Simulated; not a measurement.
# Timings for Ga64NO96: PBE, HSE06 and more

The system is a supercell of composition Ga64NO96. A run at the HSE06 level (161 atoms, 1×1×1 k mesh) needed 70 s, on one NVIDIA H100 GPU and 4 threads of an AMD EPYC 7R13 (Zen 3). Every run below took under five minutes.

Cell: 161 atoms, edges of 12.456, 12.333 and 11.754 Å, angles of 90°, 103.7° and 90°, 10.90 Å³ per atom. Single points with forces, run with an electronic-structure code. Settings: spin-polarised; total moment held. Hardware for each run: one NVIDIA H100 GPU and 4 threads of an AMD EPYC 7R13 (Zen 3).
- PBE (plane waves to 420 eV with PAW (an earlier set); 1×1×1 shifted mesh): 12 s; gap 1.24 eV, largest force 0.035 eV/Å, net moment 1.00 μB
- r²SCAN (plane waves to 500 eV with PAW (an earlier set); 1×1×1 mesh): 7.8 s; gap 1.33 eV, largest force 0.252 eV/Å, net moment 1.00 μB
- HSE06 (plane waves to 420 eV with PAW (an earlier set); 1×1×1 mesh): 70 s; gap 2.38 eV, largest force 0.752 eV/Å, net moment 1.00 μB

No ratio to PBE is drawn for r²SCAN or HSE06, since the runs differ in settings.

Times are wall-clock times, each measured once on a shared host, where other jobs can slow it. Other jobs may have used the GPU too. The program was a development build of December 2026, and later builds may differ in speed. With spin, its times can include a search for a lower state. Gaps lie between the cell's highest filled and lowest empty level on the k mesh. The results hold for the settings shown, and need not be converged.
